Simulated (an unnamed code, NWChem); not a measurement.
# What PBE and CCSD(T) cost for C2AuNO

C2AuNO has 5 atoms, and is taken here as neutral and with spin multiplicity 1. A run at the CCSD(T)/def2-TZVPP level (180 basis functions) finished in 58 s in the unnamed code, on 4 threads of an AMD EPYC 7B13 (Zen 3), building on an earlier run.

Neighbour distances: Au–C 1.94 to 1.98 Å, C–O 1.15 Å, C–N 1.18 Å. Single points, run with the unnamed code. Settings: no search from other starts; core potential; started from an earlier run. Hardware for each run: 4 threads of an AMD EPYC 7B13 (Zen 3).

| Method | Basis | Energy (hartree) | Correlation energy (hartree) | HOMO–LUMO gap (eV) | Wall time | Notes |
| --- | --- | --- | --- | --- | --- | --- |
| LDA | def2-TZVP (164 functions) | −340.17556 | – | 3.77 | 0.60 s |  |
| PBE-D4 | def2-TZVP (164 functions) | −341.84803 | – | 3.81 | 0.90 s |  |
| B97M-V | def2-TZVP (164 functions) | −341.97967 | – | 4.16 | 3.0 s |  |
| r²SCAN-D4 | def2-TZVP (164 functions) | −341.97967 | – | 4.18 | 1.8 s |  |
| B3LYP-D4 | def2-TZVP (164 functions) | −342.08045 | – | 5.39 | 1.2 s |  |
| LC-ωPBE | def2-TZVP (164 functions) | −341.88869 | – | 10.80 | 1.3 s |  |
| r²SCAN0-D4 | def2-TZVP (164 functions) | −341.87538 | – | 6.13 | 2.1 s |  |
| MP2 | def2-TZVP (164 functions) | −341.10730 | −1.16371 | – | 1.3 s | 4 frozen orbitals |
| RPA@PBE | def2-TZVP (164 functions) | −341.50290 | −1.62988 | – | 2.7 s | 4 frozen orbitals |
| CCSD(T) | def2-TZVPP (180 functions) | −341.29743 | −1.35266 | – | 58 s | 4 frozen orbitals |

No ratio to PBE-D4/def2-TZVP is drawn for the higher levels, because of different settings or a start from an earlier run.

Another geometry was used too. Neighbour distances: Au–C 1.88 to 1.93 Å, C–O 1.13 Å, C–N 1.15 Å. Single points with forces, run with NWChem 7.3.0. Settings: core potential. Each run used 1 thread of an AMD EPYC 9R45 (Zen 5).

| Method | Basis | Energy (hartree) | HOMO–LUMO gap (eV) | Dipole (D) |
| --- | --- | --- | --- | --- |
| PBE | def2-SVPD (118 functions) | −341.59367 | 3.94 | 5.61 |
| HF | def2-SVP (88 functions) | −339.67181 | 12.36 | 7.00 |
| PBE0 | def2-SVP (88 functions) | −341.52108 | 6.19 | 6.01 |

No ratio to PBE/def2-SVPD is drawn for PBE0/def2-SVP, since the runs differ in settings.

The CCSD(T)/def2-TZVPP run was launched with `dft run in.yaml --threads 4 --pin off --events-out ev --progress --plain --max-ram 3916MiB`.

Times are wall-clock times, each measured once on a shared host, where other jobs can slow it. The times of the unnamed code are those of a development build of December 2026. The results hold for the settings shown, and need not be converged.
